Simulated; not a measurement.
# How long does CCSD(T) take for C4H5ClOS?

C4H5ClOS (SMILES CCSC(Cl)=C=O) has 12 atoms, and is taken here as neutral and with spin multiplicity 1. A run at the CCSD(T)/def2-SVP level (131 basis functions) took 20 s, on 4 threads of an Arm Neoverse V1. Every run below took under a minute.

Neighbour distances include: C–Cl 1.76 Å, C–S 1.74 to 1.85 Å, C–O 1.18 Å, C–C 1.34 to 1.52 Å. Single points, computed with an electronic-structure code. Hardware for each run: 4 threads of an Arm Neoverse V1.
- MP2 (def2-TZVPP, 309 functions; 15 frozen orbitals): 7.8 s; energy −1087.58322 hartree, correlation energy −1.24770 hartree
- CCSD(T) (def2-SVP, 131 functions; 15 frozen orbitals): 20 s; energy −1086.85164 hartree, correlation energy −1.08099 hartree

No ratio is drawn from the two times, since the runs differ in settings.

Another geometry was used too. Neighbour distances include: C–Cl 1.75 Å, C–S 1.76 to 1.84 Å, C–O 1.16 Å, C–C 1.30 to 1.51 Å. Single point, computed with an electronic-structure code. Settings: def2-SVP (131 functions); no search from other starts. r²SCAN-D4 took 1.9 s on 4 threads of an Arm Neoverse V1. Result: energy −1088.38407 hartree.

The CCSD(T)/def2-SVP run was launched with `dft run input.yaml --threads 4 --pin off --max-ram 7830MiB --events-out events.jsonl --progress --plain --runs-dir runs`.

Times are wall-clock times, each measured once on a shared host, where other jobs can slow it. The times of the program are those of a development build of December 2026. Unless noted, its times include a search for a lower state from other starts. Results belong to these settings; their convergence is not shown here.
